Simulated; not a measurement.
# What PBEsol and HSE06 cost for C64N

The system is a supercell of composition C64N with a charge of −4 per cell. A run at the HSE06 level (65 atoms, 1×1×1 shifted k mesh) finished in 1.9 min, on 7 threads of an Arm Neoverse V2. Every run below took under five minutes.

Starting cell: 65 atoms, edges of 7.108 Å, angles of 90°, 5.52 Å³ per atom. Relaxation of the atoms, run with an electronic-structure code. Further output: populations. Settings: plane waves to 420 eV with PAW; a 1×1×1 shifted k mesh; spin-polarised; symmetry off. PBEsol took 55 s on 7 threads of an Arm Neoverse V2. Result: gap 0.10 eV, net moment 0.99 μB.

Cell: 65 atoms, edges of 7.108 Å, angles of 90°, 5.52 Å³ per atom. Its atoms' positions may differ from those above. Single point with forces, populations and analysis of states, run with an electronic-structure code. Settings: plane waves to 420 eV with PAW; a 1×1×1 shifted k mesh; spin-polarised; symmetry off. HSE06 took 1.9 min on 7 threads of an Arm Neoverse V2. Result: gap 0.63 eV, largest force 0.454 eV/Å, net moment 1.00 μB.

At one k point in this cell, the results of HSE06 may be off.

The HSE06 run was launched with `dft run in.yaml --threads 7 --pin off --max-ram 13300MiB --runs-dir r --events-out ev --progress --plain`.

Each time is the wall time of a single run on a shared host, where other jobs can slow it. The program was a development build of December 2026, and later builds may differ in speed. With spin, its times can include a search for a lower state. Gaps lie between the cell's highest filled and lowest empty level on the k mesh. The 1×1×1 mesh is coarse, and a denser one would cost more. The results hold for the settings shown, and need not be converged.
